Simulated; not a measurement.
# The cost of calculations on C2H4FGa

C2H4FGa has 8 atoms, and is taken here with a charge of −1 and with spin multiplicity 2. A run at the MP2/def2-SVP level (94 basis functions) took 4.8 s, on 1 thread of an Arm Neoverse V1. Every run below took under a minute.

Neighbour distances include: Ga–F 1.83 Å, Ga–C 2.01 Å, C–C 1.35 Å, Ga–H 1.63 Å. Single points, computed with an electronic-structure code. Settings: def2-SVP (94 functions); unrestricted. Each run used 1 thread of an Arm Neoverse V1.

| Method | Energy (hartree) | Correlation energy (hartree) | Wall time | Notes |
| --- | --- | --- | --- | --- |
| PBE | −2102.44694 | – | 4.8 s |  |
| r²SCAN | −2102.84847 | – | 13 s |  |
| HF | −2100.37065 | – | 6.6 s |  |
| B3LYP | −2102.99838 | – | 6.6 s |  |
| MP2 | −2101.03190 | −0.66125 | 4.8 s | 12 frozen orbitals |

No ratio to PBE is drawn for r²SCAN, B3LYP or MP2, because of searches for a lower state.

The MP2 run was launched with `dft run input.yaml --threads 1 --pin off --max-ram 3480MiB --events-out events.jsonl --progress --plain --runs-dir runs`.

Each time is the wall time of a single run on a host shared with other jobs, which makes it rough. The times of the program are those of a development build of December 2026. Unless noted, its times include a search for a lower state from other starts. Results belong to these settings; their convergence is not shown here.
